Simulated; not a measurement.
# How long does B3LYP take for C2H5O3Re?

C2H5O3Re (SMILES C[CH2][Re](=[O])(=[O])=[O]) has 11 atoms, and is taken here as neutral and with spin multiplicity 1. A geometry optimisation at the B3LYP-D4/def2-TZVPP level (281 basis functions) took 17 s, on 4 threads of an AMD EPYC 9R45 (Zen 5).

Neighbour distances at the start: Re–O 1.72 Å, Re–C 2.09 Å, C–C 1.53 Å, C–H 1.11 Å. Geometry optimisations, computed with an electronic-structure code. Settings: core potential.
- PBE-D4 (def2-SVP, 127 functions): 9.8 s on 4 threads of an Intel Xeon Platinum 8175M (Skylake); energy −382.81149 hartree, dipole 3.60 D
- r²SCAN-D4 (def2-TZVPP, 281 functions): 15 s on 4 threads of an AMD EPYC 9R45 (Zen 5); energy −383.35962 hartree, dipole 3.64 D
- HF (def2-SVP, 127 functions): 24 s on 4 threads of an Intel Xeon Platinum 8175M (Skylake); energy −380.49289 hartree, dipole 3.74 D
- B3LYP-D4 (def2-TZVPP, 281 functions): 17 s on 4 threads of an AMD EPYC 9R45 (Zen 5); energy −383.49326 hartree, dipole 3.55 D
- PBE0-D4 (def2-TZVPP, 281 functions): 3.3 min on 4 threads of an Intel Xeon at 2.5 GHz (Skylake/Cascade Lake); energy −383.10374 hartree, dipole 3.56 D

No ratio to PBE-D4/def2-SVP is drawn for r²SCAN-D4/def2-TZVPP, B3LYP-D4/def2-TZVPP or PBE0-D4/def2-TZVPP, since the runs differ in hardware and settings.

The B3LYP-D4/def2-TZVPP run was launched with `dft run input.yaml --threads 4 --pin off --max-ram 10240MiB --backend cpu --events-out ev --progress --plain --runs-dir out`.

Each time is the wall time of a single run on a shared host, where other jobs can slow it. The times of the program are those of a development build of December 2026. Unless noted, its times include a search for a lower state from other starts. The results hold for the settings shown, and need not be converged.
